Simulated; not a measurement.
Timings for HSeO2F: r²SCAN, CCSD(T) and more

HSeO2F (SMILES O=[SeH](=O)F) has 5 atoms, and is taken here as neutral and with spin multiplicity 1. A run at the CCSD(T)/def2-TZVPP level (155 basis functions) took 40 s, on 1 thread of an Arm Neoverse V2.

Neighbour distances: Se–F 1.75 Å, Se–O 1.61 Å, Se–H 1.50 Å. Single points, run with an electronic-structure code. Each run used 1 thread of an Arm Neoverse V2.

Method   Basis                       Energy (hartree)  Correlation energy (hartree)  HOMO–LUMO gap (eV)  Dipole (D)  Wall time  Notes
PBE0     def2-TZVPD (186 functions)  −2651.91168       –                             7.65                2.96        8.7 s      also forces
CCSD(T)  def2-TZVPP (155 functions)  −2650.61406       −1.06360                      –                   –           40 s       12 frozen orbitals

No ratio is drawn from the two times, since the runs differ in settings.

Another geometry was used too. Neighbour distances: Se–F 1.81 Å, Se–O 1.54 Å, Se–H 1.46 Å. Single point, run with an electronic-structure code. Settings: def2-SVP (79 functions); no search from other starts. r²SCAN-D4 took 2.1 s on 1 thread of an Arm Neoverse V2. Result: energy −2651.69411 hartree.

The CCSD(T)/def2-TZVPP run was launched with:
    dft run input.yaml --threads 1 --pin off --max-ram 2610MiB --events-out events.jsonl --progress --plain --runs-dir runs

Times are wall-clock times, each measured once on a host shared with other jobs, which makes it rough. The times of the program are those of a development build of December 2026. Unless noted, its times include a search for a lower state from other starts. The results hold for the settings shown, and need not be converged.
